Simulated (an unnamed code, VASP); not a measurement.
# Na2GeI4: results and run times by method

The system is a crystal of composition Na2GeI4. A relaxation of cell and atoms at the r²SCAN+rVV10 level (7 atoms, 6×6×4 k mesh) finished in 3.3 min in the unnamed code, on 4 threads of an Arm Neoverse V2.

Starting cell: 7 atoms, space group C2/m, edges of 8.028, 8.028 and 8.085 Å, angles of 116°, 116° and 31.7°, 34.76 Å³ per atom. Relaxation of cell and atoms, computed with the unnamed code. Settings: plane waves to 500 eV with PAW; a 6×6×4 k mesh; no spin polarisation. r²SCAN+rVV10 took 3.3 min on 4 threads of an Arm Neoverse V2. Result: relaxed volume 34.76 Å³/atom, gap 2.43 eV.

The cell is the same as at the start above. Single point with forces and stress, computed with VASP 6.6.1. Settings: plane waves to 520 eV with PAW (Ge_d, I, Na_pv); a 6×6×4 k mesh; no spin polarisation; PBEsol. Result: gap 2.11 eV, pressure 0.0 GPa.

The r²SCAN+rVV10 run was launched with `dft run input.yaml --threads 4 --pin off --max-ram 4608MiB --backend cpu --events-out ev --progress --plain --runs-dir out`.

Each time is the wall time of a single run on a host shared with other jobs, which makes it rough. The times of the unnamed code are those of a development build of December 2026. Gaps are read on the k mesh, which can miss the band edges. Results belong to these settings; their convergence is not shown here.
